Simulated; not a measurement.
SiH5SO: results and run times by method

SiH5SO (SMILES [SiH3][OH+]S) has 8 atoms, and is taken here with a charge of +1 and with spin multiplicity 1. A run at the CCSD(T)/def2-TZVPP level (185 basis functions) finished in 43 s, on 2 threads of an Arm Neoverse V1.

Neighbour distances include: S–O 1.73 Å, Si–O 1.81 Å, S–H 1.35 Å, Si–H 1.47 Å. Single points, computed with an electronic-structure code. Settings: def2-TZVPP (185 functions). Each one ran with 2 threads of an Arm Neoverse V1.

Method     Energy (hartree)  Correlation energy (hartree)  HOMO–LUMO gap (eV)  Wall time  Notes
PBE-D4     −765.25757        –                             –                   2.2 s
r²SCAN-D4  −765.56730        –                             –                   4.3 s
B3LYP-D4   −765.71663        –                             –                   3.2 s
PBE0-D4    −765.32024        –                             5.76                3.3 s
ωB97M-V    −765.58898        –                             –                   11 s
CCSD(T)    −764.61824        −0.59888                      –                   43 s       11 frozen orbitals

With matching settings and hardware, r²SCAN-D4 took about 1.9 times as long as PBE-D4, ωB97M-V about 4.8 times and CCSD(T) about 19 times.

The CCSD(T) run was launched with:
    dft run in.yaml --threads 2 --pin off --events-out ev --progress --plain --max-ram 4352MiB

Times are wall-clock times, each measured once on a host shared with other jobs, which makes it rough. The times of the program are those of a development build of December 2026. Unless noted, its times include a search for a lower state from other starts. The results hold for the settings shown, and need not be converged.
